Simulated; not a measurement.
# CHGaN: results and run times by method

CHGaN has 4 atoms, and is taken here as neutral and with spin multiplicity 2. A run at the CCSDT(Q)/cc-pVDZ level (60 basis functions) finished in 2.5 min, on 1 thread of an Arm Neoverse V1. Every run below took under five minutes.

Neighbour distances: Ga–C 1.84 Å, C–N 1.21 Å, N–H 1.01 Å. Single points, run with an electronic-structure code. Settings: cc-pVDZ (60 functions). Hardware for each run: 1 thread of an Arm Neoverse V1.

| Method | Energy (hartree) | Correlation energy (hartree) | Wall time | Notes |
| --- | --- | --- | --- | --- |
| PBE | −2017.79557 | – | 4.4 s | unrestricted |
| r²SCAN | −2018.12975 | – | 9.0 s | unrestricted |
| HF | −2016.04133 | – | 6.0 s | unrestricted |
| B3LYP | −2018.24953 | – | 3.3 s | unrestricted |
| PBE0 | −2017.83211 | – | 3.5 s | unrestricted |
| ωB97M-V | −2018.06477 | – | 14 s | unrestricted |
| B2PLYP | −2017.68805 | – | 4.9 s | 16 frozen orbitals; unrestricted |
| MP2 | −2016.37522 | −0.33389 | 4.3 s | 11 frozen orbitals; unrestricted |
| RPA@PBE | −2016.52709 | −0.52237 | 7.0 s | 16 frozen orbitals; unrestricted |
| MRCISD+Q(9,9) | −2016.39566 | – | 39 s | frozen core; restricted open-shell |
| CCSD(T) | −2016.39696 | −0.35563 | 20 s | 16 frozen orbitals; unrestricted |
| CCSDT(Q) | −2016.39928 | −0.35795 | 2.5 min | 16 frozen orbitals; unrestricted |

No ratio to PBE is drawn for the higher levels, because of different settings or searches for a lower state. CCSDT(Q) lies 2.32 millihartree below CCSD(T).

The CCSDT(Q) run was launched with `dft run in.yaml --threads 1 --pin off --events-out ev --progress --plain --max-ram 2393MiB`.

Each time is the wall time of a single run on a host shared with other jobs, which makes it rough. The times of the program are those of a development build of December 2026. Unless noted, its times include a search for a lower state from other starts. The results hold for the settings shown, and need not be converged.
